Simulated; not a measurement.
BSi2H: results and run times by method

BSi2H has 4 atoms, and is taken here as neutral and with spin multiplicity 3, which need not be its ground state. A run at the CCSDT(Q)/cc-pVDZ level (55 basis functions) finished in 72 s, on 1 thread of an Arm Neoverse V1. Every run below took under five minutes.

Neighbour distances: Si–Si 2.19 Å, B–Si 1.81 to 2.21 Å, B–H 1.19 Å. Single points, computed with an electronic-structure code. Each run used 1 thread of an Arm Neoverse V1.

Method            Basis                   Energy (hartree)  Correlation energy (hartree)  Dipole (D)  Wall time  Notes
PBE               cc-pVDZ (55 functions)  −603.96065        –                             –           10 s       unrestricted
r²SCAN            cc-pVDZ (55 functions)  −604.22352        –                             0.85        15 s       unrestricted; also forces
HF                cc-pVDZ (55 functions)  −602.98769        –                             –           2.6 s      unrestricted
B3LYP             cc-pVDZ (55 functions)  −604.32714        –                             –           3.0 s      unrestricted
r²SCANh           cc-pVDZ (55 functions)  −604.21875        –                             –           6.5 s      unrestricted
ωB97M-V           cc-pVDZ (55 functions)  −604.23528        –                             0.93        18 s       unrestricted; also forces
PBE-QIDH          cc-pVDZ (55 functions)  −603.81007        –                             –           6.0 s      11 frozen orbitals; unrestricted
MP2               cc-pVDZ (55 functions)  −603.22521        −0.23752                      –           2.3 s      11 frozen orbitals; unrestricted
RPA@PBE           cc-pVDZ (55 functions)  −603.40000        −0.43554                      –           16 s       11 frozen orbitals; unrestricted
SC-NEVPT2(10,10)  cc-pVDZ (55 functions)  −603.23106        –                             –           20 s       frozen core; restricted open-shell
CCSD(T)           cc-pVDZ (55 functions)  −603.27390        −0.29569                      –           15 s       11 frozen orbitals; restricted open-shell; also forces
BCCD(T)           cc-pVDZ (55 functions)  −603.27398        −0.28629                      –           14 s       11 frozen orbitals; unrestricted
CCSDT             6-31G (37 functions)    −603.06975        −0.18851                      –           44 s       11 frozen orbitals; restricted open-shell; also forces
CCSDT(Q)          cc-pVDZ (55 functions)  −603.27707        −0.28938                      –           72 s       11 frozen orbitals; unrestricted

No ratio to PBE/cc-pVDZ is drawn for the higher levels, because of different settings or searches for a lower state. MP2/cc-pVDZ gives 83 % of the correlation energy of BCCD(T)/cc-pVDZ.

The CCSDT(Q)/cc-pVDZ run was launched with:
    dft run in.yaml --threads 1 --pin off --events-out ev --progress --plain --max-ram 2393MiB

Times are wall-clock times, each measured once on a shared host, where other jobs can slow it. The times of the program are those of a development build of December 2026. Unless noted, its times include a search for a lower state from other starts. Results belong to these settings; their convergence is not shown here.
